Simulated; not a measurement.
# AlSi2HBrCl: results and run times by method

AlSi2HBrCl (SMILES [Cl][AlH-]1[Si+]=[Si]1Br) has 6 atoms, and is taken here as neutral and with spin multiplicity 1. A run at the r²SCAN-D4/def2-SVP level (109 basis functions) finished in 1.6 s, on 2 threads of an Intel Xeon Platinum 8375C (Ice Lake). Every run below took under ten seconds.

Neighbour distances include: Si–Br 2.41 Å, Al–Cl 2.03 Å, Si–Si 2.33 Å, Al–Si 2.45 to 2.49 Å. Single points, computed with an electronic-structure code. Hardware for each run: 2 threads of an Intel Xeon Platinum 8375C (Ice Lake).
- r²SCAN-D4 (def2-SVP, 109 functions; no search from other starts): 1.6 s; energy −3855.56638 hartree, HOMO–LUMO gap 1.05 eV
- HF (STO-3G, 55 functions): 0.48 s; energy −3810.03660 hartree

No cost ratio is given, since the runs differ in settings.

The r²SCAN-D4/def2-SVP run was launched with `dft run input.yaml --threads 2 --pin off --max-ram 4350MiB --events-out events.jsonl --progress --plain --runs-dir runs`.

Each time is the wall time of a single run on a shared host, where other jobs can slow it. The times of the program are those of a development build of December 2026. Unless noted, its times include a search for a lower state from other starts. Results belong to these settings; their convergence is not shown here.
